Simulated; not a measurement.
# What PBE and CCSD(T) cost for C3H12Al2O3

C3H12Al2O3 has 20 atoms, and is taken here as neutral and with spin multiplicity 1. A run at the CCSD(T)/def2-TZVPP level finished in 19 s, on one NVIDIA H100 GPU and 4 threads of an AMD EPYC 7R13 (Zen 3). Every run below took under a minute.

Neighbour distances include: Al–O 1.69 to 1.89 Å, Al–C 1.96 to 2.13 Å, Al–H 1.81 Å, O–H 0.96 to 1.16 Å. The geometry comes from a search for a transition state. Single points, run with an electronic-structure code. Settings: def2-TZVPP. Hardware for each run: one NVIDIA H100 GPU and 4 threads of an AMD EPYC 7R13 (Zen 3).

| Method | Energy (hartree) | Dipole (D) | Wall time | Notes |
| --- | --- | --- | --- | --- |
| PBE-D4 | −831.76715 | 1.56 | 2.2 s | also forces |
| r²SCAN-D4 | −832.21731 | 1.60 | 2.4 s | also forces |
| B3LYP-D4 | −832.52844 | 1.62 | 2.4 s | also forces |
| PBE0-D4 | −831.83303 | 1.58 | 2.0 s | also forces |
| ωB97M-V | −832.26924 | 1.68 | 3.5 s | also forces |
| PBE-QIDH | −831.60565 | – | 2.6 s |  |
| MP2 | −830.82138 | – | 2.0 s |  |
| CCSD(T) | −830.92924 | – | 19 s |  |

No ratio to PBE-D4 is drawn for the higher levels, because of different settings or a GPU on a shared host.

Times are wall-clock times, each measured once on a host shared with other jobs, which makes it rough. Other jobs may have used the GPU too. The times of the program are those of a development build of December 2026. Unless noted, its times include a search for a lower state from other starts. The results hold for the settings shown, and need not be converged.
